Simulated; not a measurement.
# C4H7BOSi: results and run times by method

C4H7BOSi (SMILES BC1=C[SiH](O)C=C1) has 14 atoms, and is taken here as neutral and with spin multiplicity 1. A run at the CCSD(T)/def2-SVP level (137 basis functions) needed 22 s, on 2 threads of an Intel Xeon Platinum 8488C (Sapphire Rapids). Every run below took under a minute.

Neighbour distances include: Si–O 1.67 Å, Si–C 1.87 to 1.88 Å, C–C 1.35 to 1.50 Å, B–C 1.55 Å. Single points, computed with an electronic-structure code. Each one ran with 2 threads of an Intel Xeon Platinum 8488C (Sapphire Rapids).
- MP2 (def2-TZVPP, 326 functions; 11 frozen orbitals): 14 s; energy −545.21741 hartree, correlation energy −1.07716 hartree
- CCSD(T) (def2-SVP, 137 functions; 11 frozen orbitals): 22 s; energy −544.70521 hartree, correlation energy −0.96677 hartree

No cost ratio is given, since the runs differ in settings.

Another geometry was used too. Neighbour distances include: Si–O 1.63 Å, Si–C 1.89 Å, C–C 1.34 to 1.48 Å, B–C 1.54 Å. Single point, computed with an electronic-structure code. Settings: def2-SVP (137 functions); no search from other starts. r²SCAN-D4 took 1.9 s on 2 threads of an Intel Xeon Platinum 8488C (Sapphire Rapids). Result: energy −545.72079 hartree, HOMO–LUMO gap 2.78 eV.

The CCSD(T)/def2-SVP run was launched with `dft run input.yaml --threads 2 --pin off --max-ram 5220MiB --events-out events.jsonl --progress --plain --runs-dir runs`.

Times are wall-clock times, each measured once on a host shared with other jobs, which makes it rough. The times of the program are those of a development build of December 2026. Unless noted, its times include a search for a lower state from other starts. Results belong to these settings; their convergence is not shown here.
